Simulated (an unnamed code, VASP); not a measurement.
# RuIn: results and run times by method

The system is a crystal of composition RuIn. A relaxation of cell and atoms at the r²SCAN level (2 atoms, 14×14×14 k mesh) took 24 s in the unnamed code, on 1 thread of an Intel Xeon 6975P-C (Granite Rapids).

Starting cell: 2 atoms, space group Pm-3m, edges of 3.235 Å, angles of 90°, 16.93 Å³ per atom. Relaxation of cell and atoms, run with the unnamed code. Further output: fields on a grid. Settings: plane waves to 500 eV with PAW; a 14×14×14 k mesh; no spin polarisation. r²SCAN took 24 s on 1 thread of an Intel Xeon 6975P-C (Granite Rapids). Result: relaxed volume 16.44 Å³/atom, no gap.

Another cell: 2 atoms, space group Pm-3m, edges of 3.207 Å, angles of 90°, 16.49 Å³ per atom. Single point with populations and fields on a grid, run with VASP 6.6.1. Settings: plane waves to 500 eV with PAW (In_d, Ru_pv); a 10×10×10 k mesh; noncollinear spin; PBE+SOC. Result: pressure 4.5 GPa.

The r²SCAN run was launched with `dft run input.yaml --threads 1 --pin off --max-ram 2560MiB --backend cpu --events-out ev --progress --plain --runs-dir out`.

Times are wall-clock times, each measured once on a shared host, where other jobs can slow it. The times of the unnamed code are those of a development build of December 2026. The results hold for the settings shown, and need not be converged.
